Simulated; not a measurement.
# How long does PBE0 take for Cu2N2H4?

Cu2N2H4 has 8 atoms, and is taken here as neutral and with spin multiplicity 3, which need not be its ground state. A run at the PBE0-D4/def2-TZVP level (176 basis functions) took 18 s, on 4 threads of an Arm Neoverse V2. Every run below took under a minute.

Neighbour distances: Cu–Cu 2.22 Å, Cu–N 1.97 Å, N–H 1.02 Å. Single points, run with an electronic-structure code. Settings: def2-TZVP (176 functions); unrestricted; no search from other starts. Each one ran with 4 threads of an Arm Neoverse V2.
- PBE-D4 (started from an earlier run): 4.8 s; energy −3392.37193 hartree
- r²SCAN-D4 (started from an earlier run): 11 s; energy −3392.89920 hartree
- PBE0-D4: 18 s; energy −3392.34718 hartree

No ratio to PBE-D4 is drawn for r²SCAN-D4 or PBE0-D4, because of different settings or a start from an earlier run.

The PBE0-D4 run was launched with `dft run in.yaml --threads 4 --pin off --events-out ev --progress --plain --max-ram 3916MiB`.

Times are wall-clock times, each measured once on a shared host, where other jobs can slow it. The program was a development build of December 2026, and later builds may differ in speed. Results belong to these settings; their convergence is not shown here.
